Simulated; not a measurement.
# C4H8O: results and run times by method

C4H8O (SMILES CC1(O)CC1) has 13 atoms, and is taken here as neutral and with spin multiplicity 1. A run at the CCSD(T)/def2-TZVPP level (267 basis functions) needed 3.2 min, on 4 threads of an Arm Neoverse V2. Every run below took under five minutes.

Neighbour distances: C–O 1.40 Å, C–C 1.49 to 1.51 Å, O–H 0.96 Å, C–H 1.08 to 1.10 Å. Single points, computed with an electronic-structure code. Each one ran with 4 threads of an Arm Neoverse V2.

| Method | Basis | Energy (hartree) | Correlation energy (hartree) | HOMO–LUMO gap (eV) | Dipole (D) | Wall time | Notes |
| --- | --- | --- | --- | --- | --- | --- | --- |
| PBE-D4 | def2-TZVPP (267 functions) | −232.23279 | – | 6.16 | 1.41 | 2.6 s | also forces |
| r²SCAN-D4 | def2-TZVPP (267 functions) | −232.38934 | – | 7.19 | 1.45 | 4.8 s | also forces |
| PBE0-D4 | def2-TZVPP (267 functions) | −232.25822 | – | 8.45 | – | 2.7 s |  |
| ωB97M-V | def2-TZVPP (267 functions) | −232.41545 | – | 12.20 | 1.49 | 11 s | also forces |
| ωB97X-V | def2-TZVPP (267 functions) | −232.45606 | – | 12.73 | – | 7.0 s |  |
| B2PLYP | def2-TZVPP (267 functions) | −232.32187 | – | – | – | 5.5 s | 5 frozen orbitals |
| MP2 | def2-QZVPP (525 functions) | −232.04191 | −0.98501 | – | – | 28 s | 5 frozen orbitals |
| CCSD(T) | def2-TZVPP (267 functions) | −232.04556 | −0.99944 | – | – | 3.2 min | 5 frozen orbitals |

At the same numerical settings on the same kind of machine, r²SCAN-D4/def2-TZVPP took about 1.8 times as long as PBE-D4/def2-TZVPP, and ωB97M-V/def2-TZVPP about 4.2 times. No ratio to PBE-D4/def2-TZVPP is drawn for the other higher levels, since the runs differ in settings.

The CCSD(T)/def2-TZVPP run was launched with `dft run in.yaml --threads 4 --pin off --events-out ev --progress --plain --max-ram 10444MiB`.

Times are wall-clock times, each measured once on a host shared with other jobs, which makes it rough. The times of the program are those of a development build of December 2026. Unless noted, its times include a search for a lower state from other starts. The results hold for the settings shown, and need not be converged.
